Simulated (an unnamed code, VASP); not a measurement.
The cost of calculations on Cu2PbSi2

The system is a crystal of composition Cu2PbSi2. A relaxation of cell and atoms at the r²SCAN level (5 atoms, 12×12×12 k mesh) needed 4.2 min in the unnamed code, on 1 thread of an Arm Neoverse V2.

Starting cell: 5 atoms, space group I4/mmm, edges of 5.792 Å, angles of 138.5°, 138.5° and 60.2°, 16.90 Å³ per atom. Relaxation of cell and atoms, run with the unnamed code. Settings: plane waves to 500 eV with PAW; a 12×12×12 k mesh; no spin polarisation. r²SCAN took 4.2 min on 1 thread of an Arm Neoverse V2. Result: relaxed volume 16.91 Å³/atom, no gap.

Starting cell: 5 atoms, space group I4/mmm, edges of 5.759 Å, angles of 138.6°, 138.6° and 60°, 16.52 Å³ per atom. Relaxation of cell and atoms, computed with VASP 6.6.1. Settings: plane waves to 600 eV with PAW (Cu, Pb_d, Si); a 12×12×12 k mesh; no spin polarisation; PBEsol. Result: relaxed volume 16.58 Å³/atom, no gap.

The r²SCAN run was launched with:
    dft run input.yaml --threads 1 --pin off --max-ram 2560MiB --backend cpu --events-out ev --progress --plain --runs-dir out

Times are wall-clock times, each measured once on a host shared with other jobs, which makes it rough. The unnamed code was a development build of December 2026, and later builds may differ in speed. Results belong to these settings; their convergence is not shown here.
